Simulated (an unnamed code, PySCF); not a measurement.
# The cost of calculations on C4H7FOS

C4H7FOS (SMILES O=S1CCC(F)C1) has 14 atoms, and is taken here as neutral and with spin multiplicity 1. An NMR calculation at the PBE0/pcSseg-1 level (161 basis functions) finished in 28 s in PySCF, on 1 thread of an Arm Neoverse N1.

Neighbour distances include: S–O 1.46 Å, C–S 1.86 to 1.87 Å, C–F 1.38 Å, C–C 1.51 to 1.53 Å. NMR calculations, computed with PySCF 2.14.0 (with in-house routines). Settings: pcSseg-1 (161 functions); density fitting. Each run used 1 thread of an Arm Neoverse N1.

| Method | Mean C shielding (ppm) | Mean H shielding (ppm) | HOMO–LUMO gap (eV) | Wall time |
| --- | --- | --- | --- | --- |
| PBE | 115.3 | 28.50 | 4.86 | 42 s |
| PBE0 | 122.4 | 28.60 | 7.24 | 28 s |

With matching settings and hardware, PBE0 took about 0.65 times as long as PBE. A ratio under one can come from fewer iterations or a quieter host.

Another geometry was used too. Neighbour distances include: S–O 1.46 Å, C–S 1.86 to 1.88 Å, C–F 1.38 Å, C–C 1.51 to 1.53 Å. Single point, computed with the unnamed code. Settings: def2-SVP (137 functions); no search from other starts; r²SCAN-D4 on 4 threads of an Arm Neoverse V1. Result: energy −729.26797 hartree.

The r²SCAN-D4/def2-SVP run was launched with `dft run input.yaml --threads 4 --pin off --max-ram 7830MiB --events-out events.jsonl --progress --plain --runs-dir runs`.

Times are wall-clock times, each measured once on a shared host, where other jobs can slow it. The unnamed code was a development build of December 2026. The results hold for the settings shown, and need not be converged.
